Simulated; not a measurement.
# PH3Se: results and run times by method

PH3Se (SMILES P[SeH]) has 5 atoms, and is taken here as neutral and with spin multiplicity 1. A run at the CCSD(T)/def2-TZVPP level (132 basis functions) took 10 s, on 2 threads of an Intel Xeon Platinum 8259CL (Cascade Lake). Every run below took under a minute.

Neighbour distances: P–Se 2.26 Å, Se–H 1.47 Å, P–H 1.42 Å. Single points, computed with an electronic-structure code. Each run used 2 threads of an Intel Xeon Platinum 8259CL (Cascade Lake).

| Method | Basis | Energy (hartree) | Correlation energy (hartree) | HOMO–LUMO gap (eV) | Dipole (D) | Wall time | Notes |
| --- | --- | --- | --- | --- | --- | --- | --- |
| BLYP-D4 | def2-TZVPP (132 functions) | −2744.76166 | – | 4.20 | – | 1.2 s |  |
| revPBE-D4 | def2-TZVPP (132 functions) | −2744.47319 | – | 4.29 | – | 1.2 s |  |
| B97M-V | def2-TZVPP (132 functions) | −2744.19809 | – | 4.88 | – | 4.3 s |  |
| r²SCAN-D4 | def2-TZVPP (132 functions) | −2744.68563 | – | 4.75 | 0.46 | 2.8 s | also forces |
| CAM-B3LYP-D4 | def2-TZVPP (132 functions) | −2744.85522 | – | 8.61 | – | 2.4 s |  |
| HSE06-D4 | def2-TZVPP (132 functions) | −2744.30777 | – | 5.52 | – | 2.4 s |  |
| PBE0-D4 | def2-TZVPP (132 functions) | −2744.31214 | – | 6.29 | – | 1.6 s |  |
| PBE-QIDH | def2-TZVPP (132 functions) | −2743.90447 | – | – | – | 3.1 s | 14 frozen orbitals |
| MP2 | def2-QZVPP (249 functions) | −2743.15402 | −0.75073 | – | – | 8.5 s | 14 frozen orbitals |
| RPA@PBE | def2-TZVPP (132 functions) | −2743.03371 | −0.72243 | – | – | 2.1 s | 14 frozen orbitals |
| CCSD(T) | def2-TZVPP (132 functions) | −2742.82781 | −0.48218 | – | – | 10 s | 14 frozen orbitals |

On like hardware and at like settings, PBE-QIDH/def2-TZVPP took about 2.4 times as long as BLYP-D4/def2-TZVPP, RPA@PBE/def2-TZVPP about 1.6 times and CCSD(T)/def2-TZVPP about 8.0 times. No ratio to BLYP-D4/def2-TZVPP is drawn for r²SCAN-D4/def2-TZVPP or MP2/def2-QZVPP, since the runs differ in settings.

The CCSD(T)/def2-TZVPP run was launched with `dft run in.yaml --threads 2 --pin off --events-out ev --progress --plain --max-ram 4352MiB`.

Each time is the wall time of a single run on a host shared with other jobs, which makes it rough. The times of the program are those of a development build of December 2026. Unless noted, its times include a search for a lower state from other starts. Results belong to these settings; their convergence is not shown here.
